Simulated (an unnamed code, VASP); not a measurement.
How long does r²SCAN take for Tl2BiN3?

The system is a crystal of composition Tl2BiN3. A relaxation of cell and atoms at the r²SCAN+rVV10 level (6 atoms, 12×12×4 k mesh) finished in 89 s in the unnamed code, on 2 threads of an Intel Xeon Platinum 8488C (Sapphire Rapids).

Starting cell: 6 atoms, space group P-3m1, edges of 3.506, 3.506 and 8.531 Å, angles of 90°, 90° and 120°, 15.13 Å³ per atom. Relaxation of cell and atoms, computed with the unnamed code. Further output: fields on a grid. Settings: plane waves to 500 eV with PAW; a 12×12×4 k mesh; no spin polarisation. r²SCAN+rVV10 took 89 s on 2 threads of an Intel Xeon Platinum 8488C (Sapphire Rapids). Result: relaxed volume 15.15 Å³/atom, no gap.

Starting cell: 6 atoms, space group P1, edges of 3.504, 3.474 and 8.546 Å, angles of 92.3°, 89° and 120.3°, 14.96 Å³ per atom. Relaxation of cell and atoms, computed with VASP 6.6.1. Settings: plane waves to 600 eV with PAW (Bi_d, N, Tl_d); a 6×6×2 k mesh; no spin polarisation; PBEsol. Result: relaxed volume 15.14 Å³/atom, no gap.

The r²SCAN+rVV10 run was launched with:
    dft run input.yaml --threads 2 --pin off --max-ram 2211MiB --backend cpu --events-out ev --progress --plain --runs-dir out

Times are wall-clock times, each measured once on a host shared with other jobs, which makes it rough. The times of the unnamed code are those of a development build of December 2026. Results belong to these settings; their convergence is not shown here.
